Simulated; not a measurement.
# B5H3: results and run times by method

B5H3 has 8 atoms, and is taken here as neutral and with spin multiplicity 3, which need not be its ground state. A run at the PBE0-D4/def2-TZVP level (173 basis functions) needed 3.3 s, on 4 threads of an Intel Xeon at 2.7 GHz. Every run below took under ten seconds.

Neighbour distances: B–B 1.55 to 1.82 Å, B–H 1.20 to 1.21 Å. Single points, computed with an electronic-structure code. Settings: def2-TZVP (173 functions); unrestricted; no search from other starts. Each run used 4 threads of an Intel Xeon at 2.7 GHz.
- PBE-D4 (started from an earlier run): 2.1 s; energy −125.69637 hartree
- r²SCAN-D4 (started from an earlier run): 3.8 s; energy −125.81814 hartree
- PBE0-D4: 3.3 s; energy −125.71730 hartree

No ratio to PBE-D4 is drawn for r²SCAN-D4 or PBE0-D4, because of different settings or a start from an earlier run.

The PBE0-D4 run was launched with `dft run in.yaml --threads 4 --pin off --events-out ev --progress --plain --max-ram 3916MiB`.

Each time is the wall time of a single run on a host shared with other jobs, which makes it rough. The program was a development build of December 2026, and later builds may differ in speed. Results belong to these settings; their convergence is not shown here.
